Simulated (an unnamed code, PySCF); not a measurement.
# What r²SCAN and CCSD(T) cost for C5H8N2O

C5H8N2O (SMILES CC(=O)NCCC#N) has 16 atoms, and is taken here as neutral and with spin multiplicity 1. A run at the CCSD(T)/def2-SVP level (152 basis functions) needed 91 s in the unnamed code, on 2 threads of an Arm Neoverse V2.

Neighbour distances include: C–O 1.22 Å, C–N 1.16 to 1.44 Å, C–C 1.46 to 1.54 Å, N–H 1.01 Å. Single points, run with the unnamed code. Each one ran with 2 threads of an Arm Neoverse V2.

| Method | Basis | Energy (hartree) | Correlation energy (hartree) | Wall time | Notes |
| --- | --- | --- | --- | --- | --- |
| MP2 | def2-TZVPP (360 functions) | −379.36623 | −1.44117 | 20 s | 8 frozen orbitals |
| CCSD(T) | def2-SVP (152 functions) | −378.76300 | −1.27055 | 91 s | 8 frozen orbitals |

No ratio is drawn from the two times, since the runs differ in settings.

Another geometry was used too. Neighbour distances include: C–O 1.21 Å, C–N 1.14 to 1.44 Å, C–C 1.44 to 1.54 Å, N–H 1.01 Å. NMR calculation with field gradients and fields on a grid, computed with PySCF 2.14.0 (with in-house routines). Settings: pcSseg-1 (176 functions); density fitting; PBE0. Result: mean C shielding 111.4 ppm, mean H shielding 28.82 ppm, HOMO–LUMO gap 8.10 eV.

Neighbour distances include: C–O 1.21 Å, C–N 1.14 to 1.44 Å, C–C 1.44 to 1.54 Å, N–H 1.01 Å. Single point, run with the unnamed code. Settings: def2-SVP (152 functions); no search from other starts. r²SCAN-D4 took 3.3 s on 2 threads of an Arm Neoverse V2. Result: energy −379.58218 hartree, HOMO–LUMO gap 5.96 eV.

The CCSD(T)/def2-SVP run was launched with `dft run input.yaml --threads 2 --pin off --max-ram 5220MiB --events-out events.jsonl --progress --plain --runs-dir runs`.

Times are wall-clock times, each measured once on a host shared with other jobs, which makes it rough. The unnamed code was a development build of December 2026, and later builds may differ in speed. Unless noted, its times include a search for a lower state from other starts. Results belong to these settings; their convergence is not shown here.
